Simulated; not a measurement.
# Sn16O31 at 2 levels of theory: results, times and hardware

The system is a supercell of composition Sn16O31 with a charge of −1 per cell. A run at the HSE06 level (47 atoms, 1×1×1 shifted k mesh) needed 41 s, on one NVIDIA H100 GPU and 4 threads of an AMD EPYC 7R13 (Zen 3). Every run below took under a minute.

Cell: 47 atoms, edges of 9.538, 9.538 and 6.424 Å, angles of 90°, 12.43 Å³ per atom. Single points with forces, populations and analysis of states, run with an electronic-structure code. Settings: a 1×1×1 shifted k mesh; spin-polarised; symmetry off. Each run used one NVIDIA H100 GPU and 4 threads of an AMD EPYC 7R13 (Zen 3).
- r²SCAN (plane waves to 500 eV with PAW): 8.6 s; gap 0.20 eV, largest force 0.200 eV/Å, net moment 1.00 μB
- HSE06 (plane waves to 420 eV with PAW): 41 s; gap 0.58 eV, largest force 0.276 eV/Å, net moment 1.00 μB

No cost ratio is given, since the runs differ in settings. At one k point in this cell, the results of HSE06 may be off.

The HSE06 run was launched with `dft run in.yaml --threads 4 --pin off --max-ram 38950MiB --runs-dir r --events-out ev --progress --plain --backend cuda --devices 0, --max-vram 37GiB`.

Each time is the wall time of a single run on a shared host, where other jobs can slow it. Other jobs may have used the GPU too. The times of the program are those of a development build of December 2026. With spin, its times can include a search for a lower state. Gaps lie between the cell's highest filled and lowest empty level on the k mesh. The 1×1×1 mesh is coarse, and a denser one would cost more. Results belong to these settings; their convergence is not shown here.
